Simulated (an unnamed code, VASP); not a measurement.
NH4I: results and run times by method

The system is a crystal of composition NH4I. A relaxation of cell and atoms at the r²SCAN+rVV10 level (6 atoms, 8×8×4 k mesh) needed 36 s in the unnamed code, on 2 threads of an Arm Neoverse V2.

Starting cell: 6 atoms, space group P4/mmm, edges of 3.292, 3.292 and 6.487 Å, angles of 90°, 11.71 Å³ per atom. Relaxation of cell and atoms, run with the unnamed code. Settings: plane waves to 500 eV with PAW; an 8×8×4 k mesh; no spin polarisation. r²SCAN+rVV10 took 36 s on 2 threads of an Arm Neoverse V2. Result: relaxed volume 12.54 Å³/atom, no gap.

Starting cell: 6 atoms, space group P4/mmm, edges of 3.176, 3.176 and 6.098 Å, angles of 90°, 10.25 Å³ per atom. Relaxation of cell and atoms, run with VASP 6.6.1. Settings: plane waves to 600 eV with PAW (H, I, N); a 12×12×6 k mesh; no spin polarisation; PBEsol with 1 MPI rank on an Intel Xeon 6975P-C (Granite Rapids). Result: relaxed volume 10.11 Å³/atom, no gap.

A busy host probably lengthened the run of PBEsol.

The r²SCAN+rVV10 run was launched with:
    dft run input.yaml --threads 2 --pin off --max-ram 2211MiB --backend cpu --events-out ev --progress --plain --runs-dir out

Times are wall-clock times, each measured once on a shared host, where other jobs can slow it. The unnamed code was a development build of December 2026, and later builds may differ in speed. Results belong to these settings; their convergence is not shown here.
